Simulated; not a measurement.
# C2H8MgSi at 2 levels of theory: results, times and hardware

C2H8MgSi has 12 atoms, and is taken here as neutral and with spin multiplicity 1. A run at the r²SCAN-D4/def2-SVP level (104 basis functions) took 2.5 s, on 2 threads of an Arm Neoverse V1. Every run below took under ten seconds.

Neighbour distances include: Si–C 1.88 Å, Mg–C 2.65 to 2.71 Å, C–C 1.33 Å, Si–H 1.47 to 1.48 Å. Single points, computed with an electronic-structure code. Each one ran with 2 threads of an Arm Neoverse V1.
- r²SCAN-D4 (def2-SVP, 104 functions; no search from other starts): 2.5 s; energy −570.18408 hartree
- HF (STO-3G, 36 functions): 0.16 s; energy −562.07676 hartree

No cost ratio is given, since the runs differ in settings.

The r²SCAN-D4/def2-SVP run was launched with `dft run input.yaml --threads 2 --pin off --max-ram 4350MiB --events-out events.jsonl --progress --plain --runs-dir runs`.

Times are wall-clock times, each measured once on a shared host, where other jobs can slow it. The program was a development build of December 2026, and later builds may differ in speed. Unless noted, its times include a search for a lower state from other starts. The results hold for the settings shown, and need not be converged.
